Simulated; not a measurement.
# What LDA and CCSD(T) cost for C6H10BFO2

C6H10BFO2 (SMILES CC1=CC(C)=[O+][B-](C)(F)O1) has 20 atoms, and is taken here as neutral and with spin multiplicity 1. A run at the CCSD(T)/def2-TZVPP level (450 basis functions) took 34 s, on one NVIDIA H100 GPU and 4 threads of an AMD EPYC 7R13 (Zen 3). Every run below took under a minute.

Neighbour distances include: C–O 1.28 Å, B–F 1.38 Å, B–O 1.53 Å, C–C 1.39 to 1.49 Å. Single points, computed with an electronic-structure code. Each run used one NVIDIA H100 GPU and 4 threads of an AMD EPYC 7R13 (Zen 3).

| Method | Basis | Energy (hartree) | Correlation energy (hartree) | HOMO–LUMO gap (eV) | Dipole (D) | Wall time | Notes |
| --- | --- | --- | --- | --- | --- | --- | --- |
| LDA | def2-TZVPP (450 functions) | −505.99526 | – | 3.45 | – | 3.6 s |  |
| revPBE-D4 | def2-TZVPP (450 functions) | −510.03816 | – | 3.50 | – | 3.2 s |  |
| B97M-V | def2-TZVPP (450 functions) | −510.09735 | – | 3.98 | – | 4.5 s |  |
| r²SCAN-D4 | def2-TZVPP (450 functions) | −509.88752 | – | 3.86 | 5.24 | 3.2 s | also forces |
| HSE06-D4 | def2-TZVPP (450 functions) | −509.56100 | – | 4.74 | – | 2.9 s |  |
| PBE0-D4 | def2-TZVPP (450 functions) | −509.58833 | – | 5.52 | – | 2.8 s |  |
| ωB97X-V | def2-TZVPP (450 functions) | −509.99453 | – | 9.92 | – | 3.3 s |  |
| B2PLYP | def2-TZVPP (450 functions) | −509.75929 | – | – | – | 3.7 s | 10 frozen orbitals |
| MP2 | def2-QZVPP (870 functions) | −509.18087 | −1.92858 | – | – | 10 s | 10 frozen orbitals |
| RPA@PBE | def2-TZVPP (450 functions) | −509.97737 | −2.86060 | – | – | 6.0 s | 10 frozen orbitals |
| CCSD(T) | def2-TZVPP (450 functions) | −509.15668 | −1.92656 | – | – | 34 s | 10 frozen orbitals |

No ratio to LDA/def2-TZVPP is drawn for the higher levels, because of different settings or a GPU on a shared host.

The CCSD(T)/def2-TZVPP run was launched with `dft run in.yaml --threads 4 --pin off --events-out ev --progress --plain --max-ram 66560MiB --backend cuda --devices 0, --max-vram 37GiB`.

Times are wall-clock times, each measured once on a host shared with other jobs, which makes it rough. Other jobs may have used the GPU too. The program was a development build of December 2026, and later builds may differ in speed. Unless noted, its times include a search for a lower state from other starts. The results hold for the settings shown, and need not be converged.
